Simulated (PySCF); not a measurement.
# How long does B3LYP take for C4H9BO?

C4H9BO (SMILES C=C(BC)OC) has 15 atoms, and is taken here as neutral and with spin multiplicity 1. A TDDFT calculation at the B3LYP/def2-SVPD level (195 basis functions) needed 54 s in PySCF, on 1 thread of an Arm Neoverse N1. Every run below took under a minute.

Neighbour distances include: C–O 1.37 to 1.40 Å, C–C 1.34 Å, B–C 1.56 to 1.57 Å, C–H 1.07 to 1.10 Å. TDDFT calculation with polarisability and fields on a grid, run with PySCF 2.14.0 (with in-house routines). Settings: def2-SVPD (195 functions); density fitting. B3LYP (8 singlets and 3 triplets) took 54 s on 1 thread of an Arm Neoverse N1. Result: lowest singlet excitation 4.71 eV, HOMO–LUMO gap 5.07 eV.

The geometry is the same as above. NMR calculation with field gradients and fields on a grid, computed with PySCF 2.14.0 (with in-house routines). Settings: pcSseg-1 (147 functions); density fitting. PBE0 took 37 s on 1 thread of an Arm Neoverse N1. Result: mean C shielding 95.7 ppm, mean H shielding 28.17 ppm, HOMO–LUMO gap 5.45 eV.

Times are wall-clock times, each measured once on a host shared with other jobs, which makes it rough. The results hold for the settings shown, and need not be converged.
